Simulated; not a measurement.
The cost of calculations on Sn3N4Te

The system is a crystal of composition Sn3N4Te. A run at the r²SCAN level (8 atoms, 8×6×2 k mesh) finished in 1.7 min, on 1 thread of an Arm Neoverse V1.

Cell: 8 atoms, space group Pmmm, edges of 3.795, 5.441 and 17.380 Å, angles of 90°, 44.86 Å³ per atom. Single points with forces and stress, run with an electronic-structure code. Settings: no spin polarisation. Hardware for each run: 1 thread of an Arm Neoverse V1.

Method  Basis        k mesh  Gap (eV)  Pressure (GPa)  Largest force (eV/Å)  Wall time
PBE     PAW, 420 eV  6×4×2   none      −0.2            0.005                 24 s
r²SCAN  PAW, 500 eV  8×6×2   none      −0.8            1.280                 1.7 min

No cost ratio is given, since the runs differ in settings.

The r²SCAN run was launched with:
    dft run input.yaml --threads 1 --pin off --max-ram 2560MiB --backend cpu --events-out ev --progress --plain --runs-dir out

Each time is the wall time of a single run on a host shared with other jobs, which makes it rough. The times of the program are those of a development build of December 2026. Results belong to these settings; their convergence is not shown here.
